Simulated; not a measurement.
# Timings for C3H10O5W: BLYP, CCSD(T) and more

C3H10O5W (SMILES C[O][W](=[O])([OH])([O]C)[O]C) has 19 atoms, and is taken here as neutral and with spin multiplicity 1. A run at the CCSD(T)/def2-TZVPP level (444 basis functions) took 40 s, on one NVIDIA H100 GPU and 4 threads of an AMD EPYC 7R13 (Zen 3). Every run below took under a minute.

Neighbour distances: W–O 1.70 to 1.94 Å, C–O 1.39 to 1.40 Å, O–H 0.96 Å, C–H 1.09 to 1.10 Å. Single points, run with an electronic-structure code. Settings: core potential. Each run used one NVIDIA H100 GPU and 4 threads of an AMD EPYC 7R13 (Zen 3).

| Method | Basis | Energy (hartree) | Correlation energy (hartree) | HOMO–LUMO gap (eV) | Dipole (D) | Wall time | Notes |
| --- | --- | --- | --- | --- | --- | --- | --- |
| BLYP-D4 | def2-TZVPP (444 functions) | −563.88689 | – | 3.91 | – | 5.5 s |  |
| revPBE-D4 | def2-TZVPP (444 functions) | −563.93520 | – | 3.90 | – | 3.1 s |  |
| B97M-V | def2-TZVPP (444 functions) | −563.86142 | – | 4.40 | – | 3.7 s |  |
| r²SCAN-D4 | def2-TZVPP (444 functions) | −563.76848 | – | 4.29 | 2.70 | 3.3 s | also forces |
| HSE06-D4 | def2-TZVPP (444 functions) | −563.39003 | – | 5.39 | – | 3.8 s |  |
| PBE0-D4 | def2-TZVPP (444 functions) | −563.41522 | – | 6.17 | – | 2.9 s |  |
| r²SCAN0-D4 | def2-TZVPP (444 functions) | −563.61296 | – | 6.46 | – | 3.8 s |  |
| PBE-QIDH | def2-TZVPP (444 functions) | −563.23771 | – | – | – | 4.2 s | 8 frozen orbitals |
| MP2 | def2-QZVPP (837 functions) | −562.94040 | −2.42897 | – | – | 5.5 s | 8 frozen orbitals |
| RPA@PBE | def2-TZVPP (444 functions) | −563.72653 | −3.38822 | – | – | 6.5 s | 8 frozen orbitals |
| CCSD(T) | def2-TZVPP (444 functions) | −562.81525 | −2.32809 | – | – | 40 s | 8 frozen orbitals |

No ratio to BLYP-D4/def2-TZVPP is drawn for the higher levels, because of different settings or a GPU on a shared host.

The CCSD(T)/def2-TZVPP run was launched with `dft run in.yaml --threads 4 --pin off --events-out ev --progress --plain --max-ram 66560MiB --backend cuda --devices 0, --max-vram 37GiB`.

Each time is the wall time of a single run on a host shared with other jobs, which makes it rough. Other jobs may have used the GPU too. The program was a development build of December 2026, and later builds may differ in speed. Unless noted, its times include a search for a lower state from other starts. The results hold for the settings shown, and need not be converged.
